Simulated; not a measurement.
# Timings for BH4O3Cl: PBE, CCSD(T) and more

BH4O3Cl has 9 atoms, and is taken here as neutral and with spin multiplicity 1. A run at the CCSD(T)/def2-TZVPP level (222 basis functions) finished in 1.9 min, on 4 threads of an Arm Neoverse V1. Every run below took under five minutes.

Neighbour distances: B–Cl 1.77 Å, B–O 1.35 Å, O–H 0.96 Å. No bond of normal length joins BH2O2Cl and H2O, which come within 2.04 Å. The geometry need not be a minimum. Single points, run with an electronic-structure code. Hardware for each run: 4 threads of an Arm Neoverse V1.

| Method | Basis | Energy (hartree) | Correlation energy (hartree) | HOMO–LUMO gap (eV) | Wall time | Notes |
| --- | --- | --- | --- | --- | --- | --- |
| LDA | def2-TZVPP (222 functions) | −710.02464 | – | – | 1.3 s |  |
| PBE-D4 | def2-TZVPP (222 functions) | −712.95462 | – | – | 2.2 s |  |
| B97M-V | def2-TZVPP (222 functions) | −713.24036 | – | – | 7.0 s |  |
| r²SCAN-D4 | def2-TZVPP (222 functions) | −713.26339 | – | – | 3.5 s |  |
| HF | STO-3G (33 functions) | −702.91883 | – | – | 0.20 s |  |
| B3LYP-D4 | def2-TZVPP (222 functions) | −713.45038 | – | – | 2.1 s |  |
| PBE0-D4 | def2-TZVPP (222 functions) | −712.99638 | – | 8.45 | 2.8 s |  |
| ωB97M-V | def2-TZVPP (222 functions) | −713.31810 | – | – | 7.5 s |  |
| PBE-QIDH | def2-TZVPP (222 functions) | −712.87945 | – | – | 6.0 s | 9 frozen orbitals |
| MP2 | def2-QZVPP (418 functions) | −712.53407 | −1.11300 | – | 17 s | 9 frozen orbitals |
| RPA@PBE | def2-TZVPP (222 functions) | −712.93245 | −1.58998 | – | 7.0 s | 9 frozen orbitals |
| CCSD(T) | def2-TZVPP (222 functions) | −712.48671 | −1.09068 | – | 1.9 min | 9 frozen orbitals |

With matching settings and hardware, PBE-QIDH/def2-TZVPP took about 2.7 times as long as PBE-D4/def2-TZVPP, RPA@PBE/def2-TZVPP about 3.2 times and CCSD(T)/def2-TZVPP about 53 times. No ratio to PBE-D4/def2-TZVPP is drawn for MP2/def2-QZVPP, since the runs differ in settings.

The CCSD(T)/def2-TZVPP run was launched with `dft run in.yaml --threads 4 --pin off --events-out ev --progress --plain --max-ram 9574MiB`.

Times are wall-clock times, each measured once on a host shared with other jobs, which makes it rough. The times of the program are those of a development build of December 2026. Unless noted, its times include a search for a lower state from other starts. The results hold for the settings shown, and need not be converged.
